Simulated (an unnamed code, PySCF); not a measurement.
# The cost of calculations on C5H6N2O2

C5H6N2O2 (SMILES CC(=O)c1nnc(C)o1) has 15 atoms, and is taken here as neutral and with spin multiplicity 1.

Neighbour distances include: C–O 1.20 to 1.36 Å, N–N 1.34 Å, C–N 1.30 Å, C–C 1.47 to 1.50 Å. Single points, run with the unnamed code. Hardware for each run: 4 threads of an Arm Neoverse V1.
- r²SCAN-D4 (def2-SVP, 156 functions; no search from other starts): 2.2 s; energy −453.48213 hartree
- HF (STO-3G, 51 functions): 0.24 s; energy −445.65521 hartree

No ratio is drawn from the two times, since the runs differ in settings.

Another geometry was used too. Neighbour distances include: C–O 1.21 to 1.35 Å, N–N 1.34 Å, C–N 1.30 Å, C–C 1.47 to 1.50 Å. NMR calculation with field gradients, run with PySCF 2.14.0 (with in-house routines). Settings: pcSseg-1 (183 functions); density fitting; PBE0. Result: mean C shielding 71.5 ppm, mean H shielding 28.90 ppm, HOMO–LUMO gap 5.78 eV.

The r²SCAN-D4/def2-SVP run was launched with `dft run input.yaml --threads 4 --pin off --max-ram 7830MiB --events-out events.jsonl --progress --plain --runs-dir runs`.

Each time is the wall time of a single run on a host shared with other jobs, which makes it rough. The unnamed code was a development build of December 2026, and later builds may differ in speed. Unless noted, its times include a search for a lower state from other starts. Results belong to these settings; their convergence is not shown here.
